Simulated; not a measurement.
# How long does PBE0 take for BH3BrF?

BH3BrF has 6 atoms, and is taken here as neutral and with spin multiplicity 1. A geometry optimisation at the PBE0-D4/def2-SVP level (75 basis functions) finished in 20 s, on 1 thread of an Arm Neoverse V1. Every run below took under a minute.

Neighbour distances at the start: B–Br 2.00 Å, B–F 1.30 Å, B–H 1.20 Å, H–H 0.72 Å. No bond of normal length joins BHBrF and H2, which come within 2.28 Å. Geometry optimisation, run with an electronic-structure code. Settings: def2-SVP (75 functions). PBE0-D4 took 20 s on 1 thread of an Arm Neoverse V1. Result: energy −2699.86251 hartree, dipole 0.66 D.

Neighbour distances at the start: B–Br 2.00 Å, B–F 1.32 Å, B–H 1.21 Å, H–H 0.72 Å. No bond of normal length joins BHBrF and H2, which come within 2.25 Å. Geometry optimisation, computed with an electronic-structure code. Settings: def2-SVP (75 functions). PBE-D4 took 11 s on 1 thread of an Intel Xeon Platinum 8488C (Sapphire Rapids). Result: energy −2699.76418 hartree, dipole 0.51 D.

The PBE0-D4 run was launched with `dft run input.yaml --threads 1 --pin off --max-ram 2048MiB --backend cpu --events-out ev --progress --plain --runs-dir out`.

Times are wall-clock times, each measured once on a host shared with other jobs, which makes it rough. The times of the program are those of a development build of December 2026. Unless noted, its times include a search for a lower state from other starts. Results belong to these settings; their convergence is not shown here.
